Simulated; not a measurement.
# How long does CCSD(T) take for C2H6NaSi?

C2H6NaSi has 10 atoms, and is taken here with a charge of +1 and with spin multiplicity 1. A run at the CCSD(T)/def2-SVP level (91 basis functions) finished in 6.3 s, on 2 threads of an Intel Xeon at 2.7 GHz. Every run below took under ten seconds.

Neighbour distances include: Na–Si 3.13 Å, Si–C 1.89 Å, Na–C 2.69 Å, C–C 1.34 Å. Single points, computed with an electronic-structure code. Each one ran with 2 threads of an Intel Xeon at 2.7 GHz.
- PBE0 (def2-TZVPD, 206 functions; also forces): 7.5 s; energy −531.09784 hartree, HOMO–LUMO gap 7.17 eV
- MP2 (def2-TZVPP, 220 functions; 8 frozen orbitals): 6.0 s; energy −530.48491 hartree, correlation energy −0.61779 hartree
- CCSD(T) (def2-SVP, 91 functions; 8 frozen orbitals): 6.3 s; energy −530.05340 hartree, correlation energy −0.43477 hartree

No ratio to PBE0/def2-TZVPD is drawn for MP2/def2-TZVPP or CCSD(T)/def2-SVP, since the runs differ in settings.

The CCSD(T)/def2-SVP run was launched with `dft run input.yaml --threads 2 --pin off --max-ram 4350MiB --events-out events.jsonl --progress --plain --runs-dir runs`.

Times are wall-clock times, each measured once on a shared host, where other jobs can slow it. The times of the program are those of a development build of December 2026. Unless noted, its times include a search for a lower state from other starts. The results hold for the settings shown, and need not be converged.
